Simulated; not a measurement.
# B3N4H7O at 3 levels of theory: results, times and hardware

B3N4H7O (SMILES NN1BNB(O)NB1) has 15 atoms, and is taken here as neutral and with spin multiplicity 1. A run at the CCSD(T)/def2-SVP level (147 basis functions) took 1.7 min, on 2 threads of an Arm Neoverse V1.

Neighbour distances include: N–N 1.44 Å, B–O 1.38 Å, B–N 1.43 to 1.44 Å, O–H 0.97 Å. Single points, run with an electronic-structure code. Hardware for each run: 2 threads of an Arm Neoverse V1.

| Method | Basis | Energy (hartree) | Correlation energy (hartree) | Wall time | Notes |
| --- | --- | --- | --- | --- | --- |
| MP2 | def2-TZVPP (346 functions) | −372.55944 | −1.34881 | 29 s | 8 frozen orbitals |
| CCSD(T) | def2-SVP (147 functions) | −371.96168 | −1.17641 | 1.7 min | 8 frozen orbitals |

No cost ratio is given, since the runs differ in settings.

Another geometry was used too. Neighbour distances include: N–N 1.43 Å, B–O 1.37 Å, B–N 1.41 to 1.43 Å, O–H 0.96 Å. Single point, run with an electronic-structure code. Settings: def2-SVP (147 functions); no search from other starts. r²SCAN-D4 took 5.7 s on 2 threads of an Arm Neoverse V1. Result: energy −372.77171 hartree, HOMO–LUMO gap 4.68 eV.

The CCSD(T)/def2-SVP run was launched with `dft run input.yaml --threads 2 --pin off --max-ram 5220MiB --events-out events.jsonl --progress --plain --runs-dir runs`.

Each time is the wall time of a single run on a shared host, where other jobs can slow it. The program was a development build of December 2026, and later builds may differ in speed. Unless noted, its times include a search for a lower state from other starts. The results hold for the settings shown, and need not be converged.
